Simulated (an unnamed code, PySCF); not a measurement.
# What PBE and BHandHLYP cost for C4H3F3

C4H3F3 (SMILES C#CC(F)C(F)F) has 10 atoms, and is taken here as neutral and with spin multiplicity 1. An NMR calculation at the BHandHLYP/pcSseg-2 level (294 basis functions) needed 31 s in PySCF, on 1 thread of an Arm Neoverse V1.

Neighbour distances: C–F 1.34 to 1.37 Å, C–C 1.21 to 1.53 Å, C–H 1.08 to 1.11 Å. NMR calculations, computed with PySCF 2.14.0 (with in-house routines). Settings: pcSseg-2 (294 functions); density fitting. Each run used 1 thread of an Arm Neoverse V1.

| Method | Mean C shielding (ppm) | Mean H shielding (ppm) | HOMO–LUMO gap (eV) | Wall time |
| --- | --- | --- | --- | --- |
| LDA | 80.5 | 26.31 | 5.76 | 39 s |
| PBE | 84.4 | 26.79 | 5.86 | 48 s |
| BHandHLYP | 93.1 | 27.13 | 10.45 | 31 s |
| CAM-B3LYP | 87.8 | 26.97 | 10.72 | 43 s |
| ωB97X-D | 90.7 | 27.04 | 11.94 | 42 s |

At the same numerical settings on the same kind of machine, ωB97X-D took about 0.89 times as long as PBE. A ratio under one can come from fewer iterations or a quieter host.

Another geometry was used too. Neighbour distances: C–F 1.35 to 1.38 Å, C–C 1.20 to 1.54 Å, C–H 1.05 to 1.10 Å. Single point, computed with the unnamed code. Settings: def2-SVP (113 functions); no search from other starts. r²SCAN-D4 result: energy −453.10260 hartree.

The r²SCAN-D4/def2-SVP run was launched with `dft run input.yaml --threads 2 --pin off --max-ram 4350MiB --events-out events.jsonl --progress --plain --runs-dir runs`.

Times are wall-clock times, each measured once on a shared host, where other jobs can slow it. The results hold for the settings shown, and need not be converged.
